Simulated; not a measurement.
# How long does PBE0 take for Au2H3?

Au2H3 has 5 atoms, and is taken here with a charge of −1 and with spin multiplicity 3, which need not be its ground state. A run at the PBE0-D4/def2-TZVPD level (113 basis functions) took 3.5 s, on 4 threads of an Arm Neoverse V1.

Neighbour distances: Au–Au 2.68 Å, Au–H 1.59 to 1.85 Å. Single points, computed with an electronic-structure code. Settings: def2-TZVPD (113 functions); unrestricted; no search from other starts; core potential. Each run used 4 threads of an Arm Neoverse V1.
- PBE-D4 (started from an earlier run): 2.6 s; energy −273.34631 hartree
- r²SCAN-D4 (started from an earlier run): 6.0 s; energy −273.38475 hartree
- PBE0-D4: 3.5 s; energy −273.24300 hartree

No ratio to PBE-D4 is drawn for r²SCAN-D4 or PBE0-D4, because of different settings or a start from an earlier run. The highest filled level lies above zero in at least one run, where the extra charge is then held only by the finite basis.

The PBE0-D4 run was launched with `dft run in.yaml --threads 4 --pin off --events-out ev --progress --plain --max-ram 3916MiB`.

Each time is the wall time of a single run on a shared host, where other jobs can slow it. The times of the program are those of a development build of December 2026. Results belong to these settings; their convergence is not shown here.
